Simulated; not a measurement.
# Timings for Al2: PBE, CCSDT(Q) and more

Al2 has 2 atoms, and is taken here as neutral and with spin multiplicity 5, which need not be its ground state. A run at the CCSDT(Q)/cc-pVTZ level (68 basis functions) finished in 17 s, on 1 thread of an AMD EPYC 9R14 (Zen 4). Every run below took under a minute.

Neighbour distances: Al–Al 2.48 Å. Single points, run with an electronic-structure code.

| Method | Basis | Energy (hartree) | Correlation energy (hartree) | Wall time | Hardware | Notes |
| --- | --- | --- | --- | --- | --- | --- |
| LDA | cc-pVTZ (68 functions) | −482.61984 | – | 0.45 s | 1 thread, AMD EPYC 9R14 (Zen 4) | unrestricted |
| PBE | cc-pVTZ (68 functions) | −484.45857 | – | 0.81 s | 1 thread, AMD EPYC 9R14 (Zen 4) | unrestricted |
| r²SCAN | cc-pVTZ (68 functions) | −484.67961 | – | 2.2 s | 1 thread, AMD EPYC 9R14 (Zen 4) | unrestricted |
| HF | cc-pVTZ (68 functions) | −483.74799 | – | 0.87 s | 1 thread, AMD EPYC 9R14 (Zen 4) | unrestricted |
| B3LYP | cc-pVTZ (68 functions) | −484.75527 | – | 1.0 s | 1 thread, AMD EPYC 9R14 (Zen 4) | unrestricted |
| PBE0 | cc-pVTZ (68 functions) | −484.50223 | – | 1.1 s | 1 thread, AMD EPYC 9R14 (Zen 4) | unrestricted |
| ωB97M-V | cc-pVTZ (68 functions) | −484.67703 | – | 3.8 s | 1 thread, AMD EPYC 9R14 (Zen 4) | unrestricted |
| B2PLYP | cc-pVTZ (68 functions) | −484.48526 | – | 1.9 s | 1 thread, AMD EPYC 9R14 (Zen 4) | 10 frozen orbitals; unrestricted |
| MP2 | def2-SVP (36 functions) | −483.63644 | −0.06451 | 0.42 s | 1 thread, Arm Neoverse V2 | 10 frozen orbitals; restricted open-shell |
| RPA@PBE | cc-pVTZ (68 functions) | −483.93295 | −0.20220 | 1.0 s | 1 thread, AMD EPYC 9R14 (Zen 4) | 10 frozen orbitals; unrestricted |
| CCSD(T) | cc-pVTZ (68 functions) | −483.85407 | −0.10607 | 2.6 s | 1 thread, AMD EPYC 9R14 (Zen 4) | 10 frozen orbitals; unrestricted |
| CCSD(T) | def2-QZVPP (140 functions) | −483.86268 | −0.11035 | 17 s | 1 × NVIDIA H100 + 2 threads, AMD EPYC 7R13 (Zen 3) | 10 frozen orbitals; unrestricted |
| CCSDT(Q) | cc-pVTZ (68 functions) | −483.85639 | −0.10839 | 17 s | 1 thread, AMD EPYC 9R14 (Zen 4) | 10 frozen orbitals; unrestricted |
| full CI | cc-pVDZ (36 functions) | −483.83050 | – | 19 s | 1 thread, Arm Neoverse V2 | 10 frozen orbitals; restricted open-shell |

No ratio to PBE/cc-pVTZ is drawn for the higher levels, because of different hardware or settings or searches for a lower state. CCSDT(Q)/cc-pVTZ lies 2.32 millihartree below CCSD(T)/cc-pVTZ.

The CCSDT(Q)/cc-pVTZ run was launched with `dft run in.yaml --threads 1 --pin off --events-out ev --progress --plain --max-ram 2393MiB`.

Times are wall-clock times, each measured once on a shared host, where other jobs can slow it. Other jobs may have used the GPU too. The times of the program are those of a development build of December 2026. Unless noted, its times include a search for a lower state from other starts. Results belong to these settings; their convergence is not shown here.
